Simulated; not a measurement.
# How long does HSE06 take for Cd27Te27O?

The system is a supercell of composition Cd27Te27O with a charge of −2 per cell. A run at the HSE06 level (55 atoms, 1×1×1 shifted k mesh) needed 63 s, on one NVIDIA H100 GPU and 2 threads of an AMD EPYC 7R13 (Zen 3). Every run below took under five minutes.

Cell: 55 atoms, edges of 13.908 Å, angles of 60°, 34.59 Å³ per atom. Single points with forces, computed with an electronic-structure code. Settings: no spin polarisation. Each one ran with one NVIDIA H100 GPU and 2 threads of an AMD EPYC 7R13 (Zen 3).

| Method | Basis | k mesh | Gap (eV) | Largest force (eV/Å) | Wall time |
| --- | --- | --- | --- | --- | --- |
| PBE | PAW (an earlier set), 420 eV | 2×2×2 shifted | 1.29 | 0.163 | 8.5 s |
| r²SCAN | PAW (an earlier set), 500 eV | 1×1×1 shifted | 1.70 | 0.221 | 5.4 s |
| HSE06 | PAW (an earlier set), 420 eV | 1×1×1 shifted | 2.13 | 0.269 | 63 s |

No ratio to PBE is drawn for r²SCAN or HSE06, since the runs differ in settings. At one k point in this cell, the results of HSE06 may be off.

Times are wall-clock times, each measured once on a shared host, where other jobs can slow it. Other jobs may have used the GPU too. The program was a development build of December 2026, and later builds may differ in speed. Gaps lie between the cell's highest filled and lowest empty level on the k mesh. Results belong to these settings; their convergence is not shown here.
